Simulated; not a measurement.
CH3FOSi: results and run times by method

CH3FOSi (SMILES C[Si](=O)F) has 7 atoms, and is taken here as neutral and with spin multiplicity 1. A run at the CCSD(T)/def2-TZVP level (148 basis functions) finished in 93 s, on 1 thread of an AMD EPYC (Zen 3).

Neighbour distances: Si–F 1.60 Å, Si–O 1.52 Å, Si–C 1.86 Å, C–H 1.09 to 1.10 Å. Single points, computed with an electronic-structure code. Hardware for each run: 1 thread of an AMD EPYC (Zen 3).

Method   Basis                       Energy (hartree)  Correlation energy (hartree)  HOMO–LUMO gap (eV)  Dipole (D)  Wall time  Notes
PBE0     def2-TZVPD (187 functions)  −504.31500        –                             7.32                4.46        15 s       also forces
CCSD(T)  def2-TZVP (148 functions)   −503.84631        −0.81083                      –                   –           93 s       8 frozen orbitals

No cost ratio is given, since the runs differ in settings.

Another geometry was used too. Neighbour distances: Si–F 1.61 Å, Si–O 1.50 Å, Si–C 1.88 Å, C–H 1.09 Å. Single point, computed with an electronic-structure code. Settings: def2-SVP (75 functions); no search from other starts. r²SCAN-D4 took 5.1 s on 1 thread of an AMD EPYC (Zen 3). Result: energy −504.15042 hartree.

A busy host probably lengthened the run of r²SCAN-D4.

The CCSD(T)/def2-TZVP run was launched with:
    dft run input.yaml --threads 1 --pin off --max-ram 2610MiB --events-out events.jsonl --progress --plain --runs-dir runs

Times are wall-clock times, each measured once on a shared host, where other jobs can slow it. The program was a development build of December 2026, and later builds may differ in speed. Unless noted, its times include a search for a lower state from other starts. Results belong to these settings; their convergence is not shown here.
